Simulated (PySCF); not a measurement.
# How long does PBE0 take for C3H8N2OSi?

C3H8N2OSi (SMILES O=C[SiH]1NCCN1) has 15 atoms, and is taken here as neutral and with spin multiplicity 1. An NMR calculation at the PBE0/pcSseg-1 level (166 basis functions) needed 72 s in PySCF, on 1 thread of an Intel Xeon at 2.5 GHz. Every run below took under five minutes.

Neighbour distances include: Si–N 1.73 Å, Si–C 1.93 Å, C–O 1.21 Å, C–N 1.45 to 1.46 Å. NMR calculations, run with PySCF 2.14.0 (with in-house routines). Settings: pcSseg-1 (166 functions); density fitting. Hardware for each run: 1 thread of an Intel Xeon at 2.5 GHz.
- PBE0 (also field gradients and a triplet excitation): 72 s; mean C shielding 70.5 ppm, mean H shielding 27.47 ppm, HOMO–LUMO gap 4.96 eV
- WP04: 58 s; mean C shielding 59.0 ppm, mean H shielding 28.02 ppm, HOMO–LUMO gap 4.03 eV

No ratio is drawn from the two times, since the runs differ in settings.

Times are wall-clock times, each measured once on a host shared with other jobs, which makes it rough. Results belong to these settings; their convergence is not shown here.
